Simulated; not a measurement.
# What LDA and CCSD(T) cost for C3H6BrF

C3H6BrF (SMILES CC(F)CBr) has 11 atoms, and is taken here as neutral and with spin multiplicity 1. A run at the CCSD(T)/def2-TZVPP level (256 basis functions) took 90 s, on 4 threads of an AMD EPYC 9R45 (Zen 5). Every run below took under five minutes.

Neighbour distances: C–Br 1.94 Å, C–F 1.39 Å, C–C 1.51 Å, C–H 1.09 Å. Single points, run with an electronic-structure code. Each one ran with 4 threads of an AMD EPYC 9R45 (Zen 5).

| Method | Basis | Energy (hartree) | Correlation energy (hartree) | HOMO–LUMO gap (eV) | Dipole (D) | Wall time | Notes |
| --- | --- | --- | --- | --- | --- | --- | --- |
| LDA | def2-TZVPP (256 functions) | −2786.71467 | – | 5.54 | – | 0.60 s |  |
| revPBE-D4 | def2-TZVPP (256 functions) | −2791.75411 | – | 5.66 | – | 0.85 s |  |
| B97M-V | def2-TZVPP (256 functions) | −2791.52676 | – | 6.34 | – | 3.4 s |  |
| r²SCAN-D4 | def2-TZVPP (256 functions) | −2791.89455 | – | 6.21 | 3.01 | 1.9 s | also forces |
| HSE06-D4 | def2-TZVPP (256 functions) | −2791.48394 | – | 7.17 | – | 1.4 s |  |
| PBE0-D4 | def2-TZVPP (256 functions) | −2791.49130 | – | 7.95 | – | 1.3 s |  |
| r²SCANh-D4 | def2-TZVPP (256 functions) | −2791.88458 | – | 7.06 | – | 1.9 s |  |
| PBE-QIDH | def2-TZVPP (256 functions) | −2791.14910 | – | – | – | 2.4 s | 13 frozen orbitals |
| MP2 | aug-pcseg-2 (381 functions) | −2790.13106 | −1.07741 | – | – | 6.5 s | no frozen orbitals; density fitting; also forces |
| RPA@PBE | def2-TZVPP (256 functions) | −2790.63488 | −1.64797 | – | – | 2.2 s | 13 frozen orbitals |
| CCSD(T) | def2-TZVPP (256 functions) | −2790.16360 | −1.11934 | – | – | 90 s | 13 frozen orbitals |

On like hardware and at like settings, PBE-QIDH/def2-TZVPP took about 0.70 times as long as B97M-V/def2-TZVPP, RPA@PBE/def2-TZVPP about 0.66 times and CCSD(T)/def2-TZVPP about 26 times. A ratio under one can come from fewer iterations or a quieter host. No ratio to B97M-V/def2-TZVPP is drawn for MP2/aug-pcseg-2, since the runs differ in settings.

The CCSD(T)/def2-TZVPP run was launched with `dft run in.yaml --threads 4 --pin off --events-out ev --progress --plain --max-ram 10444MiB`.

Each time is the wall time of a single run on a host shared with other jobs, which makes it rough. The program was a development build of December 2026, and later builds may differ in speed. Unless noted, its times include a search for a lower state from other starts. Results belong to these settings; their convergence is not shown here.
